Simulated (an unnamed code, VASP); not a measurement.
# How long does HSE06 take for Rb4Br4?

The system is a slab of composition Rb4Br4. A run at the HSE06 level (8 atoms, 4×4×1 k mesh) finished in 58 s in the unnamed code, on one NVIDIA H100 GPU and 2 threads of an AMD EPYC 7R13 (Zen 3).

Cell: 8 atoms, edges of 4.844, 4.844 and 23.275 Å, angles of 90°. Single point with forces, populations, fields on a grid and analysis of states, run with the unnamed code. Settings: plane waves to 420 eV with PAW; a 4×4×1 k mesh; no spin polarisation. HSE06 took 58 s on one NVIDIA H100 GPU and 2 threads of an AMD EPYC 7R13 (Zen 3). Result: gap 5.43 eV, largest force 0.066 eV/Å.

The cell is the same as above. Single point with forces and stress, run with VASP 6.6.1. Settings: plane waves to 520 eV with PAW (Br, Rb_sv); a 6×6×1 k mesh; no spin polarisation; PBEsol. Result: gap 4.25 eV.

The HSE06 run was launched with `dft run in.yaml --threads 2 --pin off --max-ram 20900MiB --runs-dir r --events-out ev --progress --plain --backend cuda --devices 0, --max-vram 18GiB`.

Each time is the wall time of a single run on a shared host, where other jobs can slow it. Other jobs may have used the GPU too. The unnamed code was a development build of December 2026, and later builds may differ in speed. Gaps lie between the cell's highest filled and lowest empty level on the k mesh. Results belong to these settings; their convergence is not shown here.
